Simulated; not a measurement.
# CH10NSi2: results and run times by method

CH10NSi2 (SMILES C[NH+]([SiH3])[SiH3]) has 14 atoms, and is taken here with a charge of +1 and with spin multiplicity 1. A run at the r²SCAN-D4/def2-SVP level (114 basis functions) finished in 1.5 s, on 2 threads of an Intel Xeon Platinum 8488C (Sapphire Rapids). Every run below took under ten seconds.

Neighbour distances include: Si–N 1.88 Å, C–N 1.47 Å, Si–H 1.45 to 1.46 Å, N–H 1.02 Å. Single points, run with an electronic-structure code. Hardware for each run: 2 threads of an Intel Xeon Platinum 8488C (Sapphire Rapids).
- r²SCAN-D4 (def2-SVP, 114 functions; no search from other starts): 1.5 s; energy −677.25239 hartree
- HF (STO-3G, 38 functions): 0.16 s; energy −668.09532 hartree

No cost ratio is given, since the runs differ in settings.

The r²SCAN-D4/def2-SVP run was launched with `dft run input.yaml --threads 2 --pin off --max-ram 4350MiB --events-out events.jsonl --progress --plain --runs-dir runs`.

Times are wall-clock times, each measured once on a shared host, where other jobs can slow it. The times of the program are those of a development build of December 2026. Unless noted, its times include a search for a lower state from other starts. The results hold for the settings shown, and need not be converged.
